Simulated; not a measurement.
# BHSeSO at 6 levels of theory: results, times and hardware

BHSeSO has 5 atoms, and is taken here as neutral and with spin multiplicity 1. A run at the CCSD(T)/def2-TZVPP level (166 basis functions) needed 56 s, on 2 threads of an Arm Neoverse V2.

Neighbour distances: Se–O 1.64 Å, B–Se 1.99 Å, B–S 1.60 Å, Se–H 1.52 Å. Single points, run with an electronic-structure code. Settings: def2-TZVPP (166 functions). Each one ran with 2 threads of an Arm Neoverse V2.
- PBE-D4: 1.9 s; energy −2899.79074 hartree
- r²SCAN-D4: 5.0 s; energy −2900.33544 hartree
- B3LYP-D4: 2.8 s; energy −2900.48431 hartree
- PBE0-D4: 2.9 s; energy −2899.88691 hartree, HOMO–LUMO gap 5.15 eV
- ωB97M-V: 9.5 s; energy −2900.23311 hartree
- CCSD(T) (16 frozen orbitals): 56 s; energy −2898.32143 hartree, correlation energy −0.83445 hartree

At the same numerical settings on the same kind of machine, r²SCAN-D4 took about 2.7 times as long as PBE-D4, ωB97M-V about 5.1 times and CCSD(T) about 30 times.

The CCSD(T) run was launched with `dft run in.yaml --threads 2 --pin off --events-out ev --progress --plain --max-ram 4352MiB`.

Each time is the wall time of a single run on a shared host, where other jobs can slow it. The times of the program are those of a development build of December 2026. Unless noted, its times include a search for a lower state from other starts. Results belong to these settings; their convergence is not shown here.
